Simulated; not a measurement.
# Timings for SiPH5SeO: LDA, CCSD(T) and more

SiPH5SeO (SMILES OP[SiH2][SeH]) has 9 atoms, and is taken here as neutral and with spin multiplicity 1. A run at the CCSD(T)/def2-TZVPP level (233 basis functions) needed 2.1 min, on 4 threads of an Arm Neoverse V1. Every run below took under five minutes.

Neighbour distances include: Si–Se 2.28 Å, Si–P 2.26 Å, P–O 1.66 Å, Se–H 1.47 Å. Single points, run with an electronic-structure code. Hardware for each run: 4 threads of an Arm Neoverse V1.

| Method | Basis | Energy (hartree) | Correlation energy (hartree) | HOMO–LUMO gap (eV) | Dipole (D) | Wall time | Notes |
| --- | --- | --- | --- | --- | --- | --- | --- |
| LDA | def2-TZVPP (233 functions) | −3104.31314 | – | 3.98 | – | 1.2 s |  |
| revPBE-D4 | def2-TZVPP (233 functions) | −3110.39633 | – | 4.12 | – | 2.0 s |  |
| B97M-V | def2-TZVPP (233 functions) | −3110.09918 | – | 4.64 | – | 9.5 s |  |
| r²SCAN-D4 | def2-TZVPP (233 functions) | −3110.62335 | – | 4.59 | 1.25 | 4.8 s | also forces |
| HSE06-D4 | def2-TZVPP (233 functions) | −3110.09916 | – | 5.33 | – | 3.4 s |  |
| LC-ωPBE | def2-TZVPP (233 functions) | −3110.15570 | – | 10.92 | – | 2.6 s |  |
| PBE0-D4 | def2-TZVPP (233 functions) | −3110.11360 | – | 6.10 | – | 3.2 s |  |
| B2PLYP | def2-TZVPP (233 functions) | −3110.04585 | – | – | – | 5.5 s | 20 frozen orbitals |
| MP2 | def2-QZVPP (436 functions) | −3108.59237 | −1.13716 | – | – | 20 s | 20 frozen orbitals |
| RPA@PBE | def2-TZVPP (233 functions) | −3108.62227 | −1.30275 | – | – | 4.4 s | 20 frozen orbitals |
| CCSD(T) | def2-TZVPP (233 functions) | −3108.25166 | −0.86674 | – | – | 2.1 min | 20 frozen orbitals |

With matching settings and hardware, B2PLYP/def2-TZVPP took about 4.4 times as long as LDA/def2-TZVPP, RPA@PBE/def2-TZVPP about 3.5 times and CCSD(T)/def2-TZVPP about 100 times. No ratio to LDA/def2-TZVPP is drawn for r²SCAN-D4/def2-TZVPP or MP2/def2-QZVPP, since the runs differ in settings.

The CCSD(T)/def2-TZVPP run was launched with `dft run in.yaml --threads 4 --pin off --events-out ev --progress --plain --max-ram 10444MiB`.

Times are wall-clock times, each measured once on a host shared with other jobs, which makes it rough. The times of the program are those of a development build of December 2026. Unless noted, its times include a search for a lower state from other starts. The results hold for the settings shown, and need not be converged.
